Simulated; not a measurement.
# Timings for C3H10O3: PBE, B2PLYP and more

C3H10O3 (SMILES O.OCCCO) has 16 atoms, and is taken here as neutral and with spin multiplicity 1. A run at the B2PLYP/def2-TZVPP level finished in 28 s, on 8 threads of an AMD EPYC (Zen 3).

Neighbour distances: C–O 1.42 Å, C–C 1.52 Å, O–H 0.96 to 0.97 Å, C–H 1.09 to 1.10 Å. No bond of normal length joins H2O and C3H8O2, which come within 1.91 Å. Single points, run with an electronic-structure code. Settings: def2-TZVPP. Each one ran with 8 threads of an AMD EPYC (Zen 3).

| Method | Energy (hartree) | Wall time | Notes |
| --- | --- | --- | --- |
| LDA | −343.41651 | 8.0 s |  |
| PBE-D4 | −345.76546 | 9.3 s |  |
| r²SCAN-D4 | −345.97789 | 11 s |  |
| B3LYP-D4 | −346.18873 | 11 s |  |
| PBE0-D4 | −345.78378 | 11 s |  |
| ωB97M-V | −346.02165 | 24 s |  |
| B2PLYP | −345.90094 | 28 s | 6 frozen orbitals |

At the same numerical settings on the same kind of machine, ωB97M-V took about 2.1 times as long as r²SCAN-D4. No ratio to r²SCAN-D4 is drawn for B3LYP-D4, PBE0-D4 or B2PLYP, because of possibly different loads on the hosts.

The B2PLYP run was launched with `dft run input.yaml --threads 8 --pin off --max-ram 22528MiB --backend cpu --events-out ev --progress --plain --runs-dir out`.

Each time is the wall time of a single run on a host shared with other jobs, which makes it rough. The program was a development build of December 2026, and later builds may differ in speed. Unless noted, its times include a search for a lower state from other starts. The results hold for the settings shown, and need not be converged.
